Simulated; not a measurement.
# SnH3OCl2F: results and run times by method

SnH3OCl2F has 8 atoms, and is taken here as neutral and with spin multiplicity 1. A geometry optimisation at the BHLYP-D4/def2-SVP level (105 basis functions) needed 31 s, on 2 threads of an Arm Neoverse V2. Every run below took under a minute.

Neighbour distances at the start: Sn–Cl 2.32 Å, Sn–F 1.90 Å, Sn–H 1.68 Å, O–H 0.96 to 0.98 Å. No bond of normal length joins SnHCl2F and H2O, which come within 2.12 Å. Geometry optimisation, run with an electronic-structure code. Settings: def2-SVP (105 functions); core potential. BHLYP-D4 took 31 s on 2 threads of an Arm Neoverse V2. Result: energy −1311.11975 hartree, dipole 3.89 D.

Neighbour distances at the start: Sn–Cl 2.36 to 2.37 Å, Sn–F 1.91 Å, Sn–H 1.72 Å, O–H 0.98 to 0.99 Å. No bond of normal length joins SnHCl2F and H2O, which come within 2.12 Å. Geometry optimisation, computed with an electronic-structure code. Settings: def2-SVP (105 functions); core potential. PBE took 39 s on 2 threads of an Arm Neoverse V1. Result: energy −1310.69829 hartree, dipole 3.06 D.

The BHLYP-D4 run was launched with `dft run input.yaml --threads 2 --pin off --max-ram 3072MiB --backend cpu --events-out ev --progress --plain --runs-dir out`.

Each time is the wall time of a single run on a shared host, where other jobs can slow it. The program was a development build of December 2026, and later builds may differ in speed. Unless noted, its times include a search for a lower state from other starts. Results belong to these settings; their convergence is not shown here.
